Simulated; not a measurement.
# C2H3OSi at 6 levels of theory: results, times and hardware

C2H3OSi has 7 atoms, and is taken here with a charge of −1 and with spin multiplicity 1. A run at the CCSD(T)/def2-TZVPPD level (213 basis functions) needed 86 s, on 2 threads of an Arm Neoverse V1. Every run below took under five minutes.

Neighbour distances include: Si–O 1.56 Å, Si–C 1.89 Å, C–C 1.21 Å, Si–H 1.52 Å. Single points, run with an electronic-structure code. Settings: def2-TZVPPD (213 functions). Each one ran with 2 threads of an Arm Neoverse V1.
- PBE-D4: 2.9 s; energy −442.49302 hartree
- r²SCAN-D4: 5.5 s; energy −442.70997 hartree
- B3LYP-D4: 4.1 s; energy −442.85817 hartree
- PBE0-D4: 4.1 s; energy −442.51862 hartree, HOMO–LUMO gap 5.40 eV
- ωB97M-V: 14 s; energy −442.74863 hartree
- CCSD(T) (8 frozen orbitals): 86 s; energy −442.08001 hartree, correlation energy −0.73275 hartree

With matching settings and hardware, r²SCAN-D4 took about 1.9 times as long as PBE-D4, ωB97M-V about 4.6 times and CCSD(T) about 29 times.

The CCSD(T) run was launched with `dft run in.yaml --threads 2 --pin off --events-out ev --progress --plain --max-ram 4352MiB`.

Times are wall-clock times, each measured once on a shared host, where other jobs can slow it. The times of the program are those of a development build of December 2026. Unless noted, its times include a search for a lower state from other starts. The results hold for the settings shown, and need not be converged.
